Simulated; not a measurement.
# Si2NH2F2: results and run times by method

Si2NH2F2 (SMILES N=[SiH][Si](F)F) has 7 atoms, and is taken here as neutral and with spin multiplicity 2. A run at the r²SCAN-D4/def2-SVP level (88 basis functions) needed 1.6 s, on 2 threads of an Intel Xeon 6975P-C (Granite Rapids). Every run below took under ten seconds.

Neighbour distances include: Si–Si 2.28 Å, Si–F 1.63 Å, Si–N 1.62 Å, Si–H 1.46 Å. Single points, run with an electronic-structure code. Settings: unrestricted. Each one ran with 2 threads of an Intel Xeon 6975P-C (Granite Rapids).
- r²SCAN-D4 (def2-SVP, 88 functions; no search from other starts): 1.6 s; energy −834.10202 hartree
- HF (STO-3G, 35 functions): 0.52 s; energy −822.11441 hartree

No cost ratio is given, since the runs differ in settings. ⟨S²⟩ of the unrestricted determinant reaches 1.35, against 0.75 for a pure spin state.

The r²SCAN-D4/def2-SVP run was launched with `dft run input.yaml --threads 2 --pin off --max-ram 4350MiB --events-out events.jsonl --progress --plain --runs-dir runs`.

Times are wall-clock times, each measured once on a shared host, where other jobs can slow it. The times of the program are those of a development build of December 2026. Unless noted, its times include a search for a lower state from other starts. Results belong to these settings; their convergence is not shown here.
